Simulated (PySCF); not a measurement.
The cost of calculations on C4H7FO

C4H7FO (SMILES CC=C(F)CO) has 13 atoms, and is taken here as neutral and with spin multiplicity 1. An NMR calculation at the PBE0/pcSseg-1 level (137 basis functions) finished in 11 s in PySCF, on 1 thread of an Arm Neoverse V2. Every run below took under a minute.

Neighbour distances include: C–F 1.37 Å, C–O 1.41 Å, C–C 1.32 to 1.50 Å, O–H 0.96 Å. NMR calculations, computed with PySCF 2.14.0 (with in-house routines). Settings: pcSseg-1 (137 functions); density fitting. Hardware for each run: 1 thread of an Arm Neoverse V2.

Method  Mean C shielding (ppm)  Mean H shielding (ppm)  HOMO–LUMO gap (eV)  Wall time  Notes
B97-2   98.2                    28.83                   7.23                5.5 s
PBE0    97.7                    28.72                   7.54                11 s       also field gradients

No ratio is drawn from the two times, since the runs differ in settings.

Each time is the wall time of a single run on a host shared with other jobs, which makes it rough. Results belong to these settings; their convergence is not shown here.
